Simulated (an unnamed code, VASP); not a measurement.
# What r²SCAN cost for Cs2PtH6

The system is a crystal of composition Cs2PtH6. A relaxation of cell and atoms at the r²SCAN+rVV10 level (9 atoms, 4×4×4 k mesh) took 29 s in the unnamed code, on 4 threads of an Arm Neoverse V2.

Starting cell: 9 atoms, space group Cmmm, edges of 6.052, 6.052 and 5.124 Å, angles of 90°, 90° and 82°, 20.65 Å³ per atom. Relaxation of cell and atoms, computed with the unnamed code. Settings: plane waves to 500 eV with PAW; a 4×4×4 k mesh; no spin polarisation. r²SCAN+rVV10 took 29 s on 4 threads of an Arm Neoverse V2. Result: relaxed volume 20.73 Å³/atom, gap 2.32 eV.

The cell is the same as at the start above. Single point with forces, stress and fields on a grid, computed with VASP 6.6.1. Settings: plane waves to 500 eV with PAW (Cs_sv, H, Pt); a 6×6×4 k mesh; no spin polarisation; PBEsol. Result: gap 1.94 eV, pressure 0.0 GPa, largest force 0.007 eV/Å.

The r²SCAN+rVV10 run was launched with `dft run input.yaml --threads 4 --pin off --max-ram 4608MiB --backend cpu --events-out ev --progress --plain --runs-dir out`.

Times are wall-clock times, each measured once on a shared host, where other jobs can slow it. The unnamed code was a development build of December 2026, and later builds may differ in speed. Gaps are read on the k mesh, which can miss the band edges. Results belong to these settings; their convergence is not shown here.
